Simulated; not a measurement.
# GaSi2H4OF: results and run times by method

GaSi2H4OF has 9 atoms, and is taken here as neutral and with spin multiplicity 1. A run at the r²SCAN-D4/def2-SVP level (116 basis functions) finished in 1.4 s, on 2 threads of an Intel Xeon 6975P-C (Granite Rapids). Every run below took under ten seconds.

Neighbour distances include: Ga–O 1.92 Å, Si–Si 2.33 Å, Si–F 1.76 Å, Si–O 1.59 Å. No bond of normal length joins GaSi2H2OF, H and H, which come within 0.81 Å. Single points, run with an electronic-structure code. Each run used 2 threads of an Intel Xeon 6975P-C (Granite Rapids).

| Method | Basis | Energy (hartree) | HOMO–LUMO gap (eV) | Wall time | Notes |
| --- | --- | --- | --- | --- | --- |
| r²SCAN-D4 | def2-SVP (116 functions) | −2680.62626 | 1.95 | 1.4 s | no search from other starts |
| HF | STO-3G (50 functions) | −2646.19800 | – | 1.0 s |  |

No ratio is drawn from the two times, since the runs differ in settings.

The r²SCAN-D4/def2-SVP run was launched with `dft run input.yaml --threads 2 --pin off --max-ram 4350MiB --events-out events.jsonl --progress --plain --runs-dir runs`.

Times are wall-clock times, each measured once on a host shared with other jobs, which makes it rough. The times of the program are those of a development build of December 2026. Unless noted, its times include a search for a lower state from other starts. The results hold for the settings shown, and need not be converged.
